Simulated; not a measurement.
# C6H17NSi at 2 levels of theory: results, times and hardware

C6H17NSi has 25 atoms, and is taken here with a charge of −1 and with spin multiplicity 2. A run at the PBE-QIDH/def2-TZVP level (356 basis functions) took 26 s, on one NVIDIA H100 GPU and 4 threads of an AMD EPYC 7R13 (Zen 3). Every run below took under a minute.

Neighbour distances include: Si–N 1.72 Å, C–N 1.46 Å, C–C 1.52 to 1.53 Å, Si–H 1.49 to 1.50 Å. Single points with forces, run with an electronic-structure code. Settings: unrestricted. Hardware for each run: one NVIDIA H100 GPU and 4 threads of an AMD EPYC 7R13 (Zen 3).

| Method | Basis | Energy (hartree) | Wall time | Notes |
| --- | --- | --- | --- | --- |
| CAM-B3LYP-D4 | aug-cc-pVTZ (763 functions) | −583.08577 | 44 s |  |
| PBE-QIDH | def2-TZVP (356 functions) | −582.53937 | 26 s | 12 frozen orbitals |

No cost ratio is given, since the runs differ in settings.

The PBE-QIDH/def2-TZVP run was launched with `dft run in.yaml --threads 4 --pin off --events-out ev --progress --plain --max-ram 46080MiB --backend cuda --devices 0, --max-vram 37GiB`.

Times are wall-clock times, each measured once on a shared host, where other jobs can slow it. Other jobs may have used the GPU too. The times of the program are those of a development build of December 2026. Unless noted, its times include a search for a lower state from other starts. Results belong to these settings; their convergence is not shown here.
